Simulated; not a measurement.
# How long does CCSD(T) take for C3H10S2Si2?

C3H10S2Si2 (SMILES S[SiH2]S[SiH2]C1CC1) has 17 atoms, and is taken here as neutral and with spin multiplicity 1. A run at the CCSD(T)/def2-SVP level (164 basis functions) finished in 35 s, on 4 threads of an Arm Neoverse V1. Every run below took under a minute.

Neighbour distances include: Si–S 2.16 to 2.18 Å, Si–C 1.87 Å, C–C 1.50 to 1.52 Å, S–H 1.36 Å. Single points, run with an electronic-structure code. Each one ran with 4 threads of an Arm Neoverse V1.
- MP2 (def2-TZVPP, 401 functions; 23 frozen orbitals): 14 s; energy −1493.61094 hartree, correlation energy −1.11028 hartree
- CCSD(T) (def2-SVP, 164 functions; 23 frozen orbitals): 35 s; energy −1492.89018 hartree, correlation energy −0.99834 hartree

No cost ratio is given, since the runs differ in settings.

Another geometry was used too. Neighbour distances include: Si–S 2.14 to 2.15 Å, Si–C 1.88 Å, C–C 1.49 to 1.51 Å, S–H 1.32 Å. Single point, run with an electronic-structure code. Settings: def2-SVP (164 functions); no search from other starts. r²SCAN-D4 took 2.8 s on 4 threads of an Arm Neoverse V1. Result: energy −1495.06204 hartree.

The CCSD(T)/def2-SVP run was launched with `dft run input.yaml --threads 4 --pin off --max-ram 7830MiB --events-out events.jsonl --progress --plain --runs-dir runs`.

Times are wall-clock times, each measured once on a host shared with other jobs, which makes it rough. The program was a development build of December 2026, and later builds may differ in speed. Unless noted, its times include a search for a lower state from other starts. The results hold for the settings shown, and need not be converged.
